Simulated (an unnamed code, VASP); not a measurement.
# The cost of calculations on Zn35GaO36

The system is a supercell of composition Zn35GaO36 with a charge of +1 per cell. A run at the HSE06 level (72 atoms, 1×1×1 k mesh) took 3.9 min in the unnamed code, on 8 threads of an AMD EPYC (Zen 3), building on an earlier run.

Cell: 72 atoms, edges of 9.840, 9.840 and 10.588 Å, angles of 90°, 90° and 120°, 12.33 Å³ per atom. Single points with forces, run with the unnamed code. Settings: no spin polarisation. Each run used 8 threads of an AMD EPYC (Zen 3).
- PBE (plane waves to 420 eV with PAW (an earlier set); 2×2×2 shifted mesh; started from an earlier run; also populations and analysis of states): 1.9 min; gap 1.61 eV, largest force 0.081 eV/Å
- r²SCAN (plane waves to 500 eV with PAW (an earlier set); 2×2×2 shifted mesh): 2.8 min; gap 1.97 eV, largest force 0.126 eV/Å
- HSE06 (plane waves to 420 eV with PAW (an earlier set); 1×1×1 mesh; started from an earlier run; also populations and analysis of states): 3.9 min; gap 2.42 eV, largest force 0.260 eV/Å

No ratio to PBE is drawn for r²SCAN or HSE06, since the runs differ in settings.

Another structure of this composition, at the start: 72 atoms, edges of 9.706, 9.706 and 10.423 Å, angles of 90°, 90° and 120°, 11.81 Å³ per atom. Relaxation of the atoms, run with the unnamed code. Settings: plane waves to 500 eV with PAW; a 1×1×1 k mesh; no spin polarisation. r²SCAN took 28 s on 8 threads of an AMD EPYC 9R45 (Zen 5). Result: gap 1.17 eV.

Cell: 72 atoms, edges of 9.706, 9.706 and 10.423 Å, angles of 90°, 90° and 120°, 11.81 Å³ per atom. Its atoms' positions may differ from those above. Single point with forces and stress, run with VASP 6.6.1. Settings: plane waves to 580 eV with PAW (Ga_d, O, Zn); a 1×1×1 k mesh; no spin polarisation. r²SCAN result: largest force 0.081 eV/Å.

The HSE06 run was launched with `dft run input.yaml --threads 8 --pin off --max-ram 19783MiB --backend cpu --events-out ev --progress --plain --runs-dir out`.

Times are wall-clock times, each measured once on a shared host, where other jobs can slow it. The unnamed code was a development build of December 2026, and later builds may differ in speed. Gaps lie between the cell's highest filled and lowest empty level on the k mesh. The 1×1×1 mesh is coarse, and a denser one would cost more. Results belong to these settings; their convergence is not shown here.
